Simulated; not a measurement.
# How long does CCSD(T) take for C6H8B2?

C6H8B2 (SMILES Bc1ccc(B)cc1) has 16 atoms, and is taken here as neutral and with spin multiplicity 1. A run at the CCSD(T)/def2-SVP level (152 basis functions) needed 20 s, on 2 threads of an Intel Xeon 6975P-C (Granite Rapids).

Neighbour distances: C–C 1.39 to 1.42 Å, B–C 1.55 Å, C–H 1.09 Å, B–H 1.21 Å. Single points, run with an electronic-structure code. Hardware for each run: 2 threads of an Intel Xeon 6975P-C (Granite Rapids).
- MP2 (def2-TZVPP, 360 functions; 8 frozen orbitals): 12 s; energy −282.44417 hartree, correlation energy −1.13559 hartree
- CCSD(T) (def2-SVP, 152 functions; 8 frozen orbitals): 20 s; energy −282.04761 hartree, correlation energy −1.04078 hartree

No cost ratio is given, since the runs differ in settings.

Another geometry was used too. Neighbour distances: C–C 1.38 to 1.40 Å, B–C 1.55 Å, C–H 1.08 Å, B–H 1.17 Å. Single point, run with an electronic-structure code. Settings: def2-SVP (152 functions); no search from other starts. r²SCAN-D4 took 1.7 s on 2 threads of an Intel Xeon 6975P-C (Granite Rapids). Result: energy −282.72510 hartree, HOMO–LUMO gap 3.44 eV.

The CCSD(T)/def2-SVP run was launched with `dft run input.yaml --threads 2 --pin off --max-ram 5220MiB --events-out events.jsonl --progress --plain --runs-dir runs`.

Each time is the wall time of a single run on a host shared with other jobs, which makes it rough. The program was a development build of December 2026, and later builds may differ in speed. Unless noted, its times include a search for a lower state from other starts. The results hold for the settings shown, and need not be converged.
